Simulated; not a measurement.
# Timings for Si2H3F2: PBE, CCSD(T) and more

Si2H3F2 has 7 atoms, and is taken here with a charge of +1 and with spin multiplicity 1. A run at the CCSD(T)/def2-TZVPP level (188 basis functions) took 49 s, on 2 threads of an Arm Neoverse V1. Every run below took under a minute.

Neighbour distances: Si–Si 2.25 Å, Si–F 1.56 to 1.86 Å, Si–H 1.47 Å. Single points, computed with an electronic-structure code. Settings: def2-TZVPP (188 functions). Hardware for each run: 2 threads of an Arm Neoverse V1.

| Method | Energy (hartree) | Correlation energy (hartree) | HOMO–LUMO gap (eV) | Wall time | Notes |
| --- | --- | --- | --- | --- | --- |
| PBE-D4 | −779.87520 | – | – | 1.9 s |  |
| r²SCAN-D4 | −780.22807 | – | – | 4.3 s |  |
| B3LYP-D4 | −780.41154 | – | – | 2.7 s |  |
| PBE0-D4 | −779.92757 | – | 7.00 | 2.6 s |  |
| ωB97M-V | −780.27162 | – | – | 9.5 s |  |
| CCSD(T) | −779.17107 | −0.76604 | – | 49 s | 12 frozen orbitals |

With matching settings and hardware, r²SCAN-D4 took about 2.3 times as long as PBE-D4, ωB97M-V about 5.0 times and CCSD(T) about 26 times.

The CCSD(T) run was launched with `dft run in.yaml --threads 2 --pin off --events-out ev --progress --plain --max-ram 4352MiB`.

Times are wall-clock times, each measured once on a host shared with other jobs, which makes it rough. The program was a development build of December 2026, and later builds may differ in speed. Unless noted, its times include a search for a lower state from other starts. The results hold for the settings shown, and need not be converged.
